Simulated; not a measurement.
# How long does CCSD(T) take for C4H11BSi?

C4H11BSi has 17 atoms, and is taken here as neutral and with spin multiplicity 1. A run at the CCSD(T)/def2-SVP level (143 basis functions) took 31 s, on 2 threads of an Intel Xeon Platinum 8488C (Sapphire Rapids).

Neighbour distances include: Si–C 1.88 Å, C–C 1.56 Å, B–C 1.60 Å, Si–H 1.50 to 1.57 Å. Single points, run with an electronic-structure code. Hardware for each run: 2 threads of an Intel Xeon Platinum 8488C (Sapphire Rapids).
- MP2 (def2-TZVPP, 351 functions; 10 frozen orbitals): 17 s; energy −472.42156 hartree, correlation energy −0.93186 hartree
- CCSD(T) (def2-SVP, 143 functions; 10 frozen orbitals): 31 s; energy −472.06538 hartree, correlation energy −0.87165 hartree

No cost ratio is given, since the runs differ in settings.

Another geometry was used too. Neighbour distances include: Si–C 1.90 Å, C–C 1.54 to 1.55 Å, B–C 1.56 Å, Si–H 1.46 to 1.47 Å. Single point, run with an electronic-structure code. Settings: def2-SVP (143 functions); no search from other starts. r²SCAN-D4 took 2.4 s on 2 threads of an Intel Xeon Platinum 8488C (Sapphire Rapids). Result: energy −472.94637 hartree, HOMO–LUMO gap 4.80 eV.

The CCSD(T)/def2-SVP run was launched with `dft run input.yaml --threads 2 --pin off --max-ram 5220MiB --events-out events.jsonl --progress --plain --runs-dir runs`.

Each time is the wall time of a single run on a host shared with other jobs, which makes it rough. The program was a development build of December 2026, and later builds may differ in speed. Unless noted, its times include a search for a lower state from other starts. Results belong to these settings; their convergence is not shown here.
